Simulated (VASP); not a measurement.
# PtGa2Cl4 at 2 levels of theory: results, times and hardware

The system is a crystal of composition PtGa2Cl4. A run at the r²SCAN level (7 atoms, 8×8×8 k mesh) finished in 74 min in VASP, with 1 MPI rank on an AMD EPYC (Zen 5).

Cell: 7 atoms, space group I4/mmm, edges of 7.962 Å, angles of 142.7°, 142.7° and 53.7°, 26.25 Å³ per atom. Single points with forces and stress, computed with VASP 6.6.1. Settings: an 8×8×8 k mesh; no spin polarisation. Each one ran with 1 MPI rank on an AMD EPYC (Zen 5).
- PBE (plane waves to 500 eV with PAW (Cl, Ga_d, Pt)): 11 min; no gap, pressure −0.1 GPa, largest force 0.008 eV/Å
- r²SCAN (plane waves to 550 eV with PAW (Cl, Ga_d, Pt)): 74 min; no gap, pressure −1.1 GPa, largest force 0.098 eV/Å

No cost ratio is given, since the runs differ in settings. The time of r²SCAN includes a first step with PBE, which took 16 min.

Each step of the r²SCAN run was launched with `mpirun -np 1 vasp_std > vasp.out`.

Each time is the wall time of a single run on a host shared with other jobs, which makes it rough. The results hold for the settings shown, and need not be converged.
